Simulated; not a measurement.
# How long does HSE06 take for In5Ga3As8?

The system is a periodic cell of composition In5Ga3As8. A run at the HSE06 level (64 atoms, 1×1×1 shifted k mesh) finished in 47 s, on one NVIDIA GB200 GPU and 8 threads of an Arm Neoverse V2.

Cell: 64 atoms, edges of 11.845 Å, angles of 90°, 25.97 Å³ per atom. Single point with forces, populations and analysis of states, run with an electronic-structure code. Settings: plane waves to 420 eV with PAW; a 1×1×1 shifted k mesh; no spin polarisation; symmetry off. HSE06 took 47 s on one NVIDIA GB200 GPU and 8 threads of an Arm Neoverse V2. Result: largest force 0.058 eV/Å.

At one k point in this cell, the results of HSE06 may be off.

Starting cell: 64 atoms, space group P1, edges of 11.850 Å, angles of 90°, 26.00 Å³ per atom. Relaxation of the atoms and part of the cell, run with an electronic-structure code. Further output: populations. Settings: plane waves to 420 eV with PAW; a 1×1×1 shifted k mesh; no spin polarisation; symmetry off. PBEsol took 6.8 s on one NVIDIA GB200 GPU and 8 threads of an Arm Neoverse V2. Result: relaxed volume 25.97 Å³/atom, gap 1.14 eV.

The HSE06 run was launched with `dft run in.yaml --threads 8 --pin off --max-ram 118750MiB --runs-dir r --events-out ev --progress --plain --backend cuda --devices 0, --max-vram 170GiB`.

Each time is the wall time of a single run on a shared host, where other jobs can slow it. Other jobs may have used the GPU too. The program was a development build of December 2026, and later builds may differ in speed. Gaps are read on the k mesh, which can miss the band edges. The results hold for the settings shown, and need not be converged.
